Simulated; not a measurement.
LiNbO3 at 9 levels of theory: results, times and hardware

LiNbO3 has 5 atoms, and is taken here as neutral and with spin multiplicity 3, which need not be its ground state. A run at the RPA@PBE/def2-TZVP level (147 basis functions) finished in 3.8 s, on 4 threads of an Arm Neoverse V2, building on an earlier run.

Neighbour distances: Nb–O 1.75 to 2.01 Å, Li–Nb 2.51 Å, O–O 1.48 Å, Li–O 1.95 to 2.07 Å. Single points, computed with an electronic-structure code. Settings: unrestricted; no search from other starts. Each run used 4 threads of an Arm Neoverse V2.

Method        Basis                      Energy (hartree)  Correlation energy (hartree)  Wall time  Notes
BLYP-D4       def2-TZVP (147 functions)  −290.28811        –                             2.4 s      core potential; started from an earlier run
PBE-D4        def2-TZVP (147 functions)  −290.10185        –                             2.1 s      core potential; started from an earlier run
r²SCAN-D4     def2-TZVP (147 functions)  −290.24037        –                             5.5 s      core potential; started from an earlier run
HF            STO-3G (47 functions)      −3945.02016       –                             0.35 s
CAM-B3LYP-D4  def2-TZVP (147 functions)  −290.18105        –                             6.5 s      core potential; started from an earlier run
PBE0-D4       def2-TZVP (147 functions)  −290.03918        –                             3.4 s      core potential; started from an earlier run
r²SCAN0-D4    def2-TZVP (147 functions)  −290.13701        –                             13 s       core potential; started from an earlier run
B2PLYP        def2-TZVP (147 functions)  −290.06541        –                             4.5 s      3 frozen orbitals; core potential; started from an earlier run
RPA@PBE       def2-TZVP (147 functions)  −290.10412        −1.65971                      3.8 s      3 frozen orbitals; core potential; started from an earlier run

No ratio to PBE-D4/def2-TZVP is drawn for the higher levels, because of a start from an earlier run.

The RPA@PBE/def2-TZVP run was launched with:
    dft run in.yaml --threads 4 --pin off --events-out ev --progress --plain --max-ram 3916MiB

Times are wall-clock times, each measured once on a host shared with other jobs, which makes it rough. The times of the program are those of a development build of December 2026. Results belong to these settings; their convergence is not shown here.
